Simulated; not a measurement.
# The cost of calculations on C14H14O2Ru

C14H14O2Ru has 31 atoms, and is taken here as neutral and with spin multiplicity 1. A run at the CCSD(T)/def2-SVP level (325 basis functions) finished in 68 s, on one NVIDIA H100 GPU and 2 threads of an AMD EPYC 7R13 (Zen 3), building on an earlier run. Every run below took under five minutes.

Neighbour distances: Ru–C 2.16 to 2.19 Å, C–O 1.23 Å, C–C 1.43 to 1.52 Å, C–H 1.10 to 1.11 Å. Single points, computed with an electronic-structure code. Settings: no search from other starts; core potential; started from an earlier run. Each run used one NVIDIA H100 GPU and 2 threads of an AMD EPYC 7R13 (Zen 3).

| Method | Basis | Energy (hartree) | Correlation energy (hartree) | HOMO–LUMO gap (eV) | Dipole (D) | Wall time | Notes |
| --- | --- | --- | --- | --- | --- | --- | --- |
| BLYP-D4 | def2-TZVP (620 functions) | −787.38520 | – | 2.91 | – | 4.4 s | density fitting |
| PBE-D4 | def2-TZVP (620 functions) | −786.83427 | – | 2.87 | 5.29 | 4.7 s | density fitting; also forces |
| r²SCAN-D4 | def2-TZVP (620 functions) | −787.28827 | – | 3.26 | 5.49 | 7.0 s | density fitting; also forces |
| HF | def2-TZVP (620 functions) | −782.39964 | – | 11.75 | – | 3.0 s | density fitting |
| PBE0-D4 | def2-TZVP (620 functions) | −786.82794 | – | 5.31 | – | 3.9 s | density fitting |
| B2PLYP | def2-TZVP (620 functions) | −786.90033 | – | – | – | 7.5 s | 16 frozen orbitals; density fitting |
| MP2 | def2-TZVP (620 functions) | −785.69187 | −3.29193 | – | – | 5.5 s | 16 frozen orbitals |
| RPA@PBE | def2-TZVP (620 functions) | −787.13607 | −4.93330 | – | – | 11 s | 16 frozen orbitals |
| CCSD(T) | def2-SVP (325 functions) | −784.48470 | −2.87348 | – | – | 68 s | 16 frozen orbitals |

No ratio to PBE-D4/def2-TZVP is drawn for the higher levels, because of different settings or a start from an earlier run.

The CCSD(T)/def2-SVP run was launched with `dft run in.yaml --threads 2 --pin off --events-out ev --progress --plain --max-ram 22528MiB --backend cuda --devices 0, --max-vram 18GiB`.

Each time is the wall time of a single run on a host shared with other jobs, which makes it rough. Other jobs may have used the GPU too. The times of the program are those of a development build of December 2026. Results belong to these settings; their convergence is not shown here.
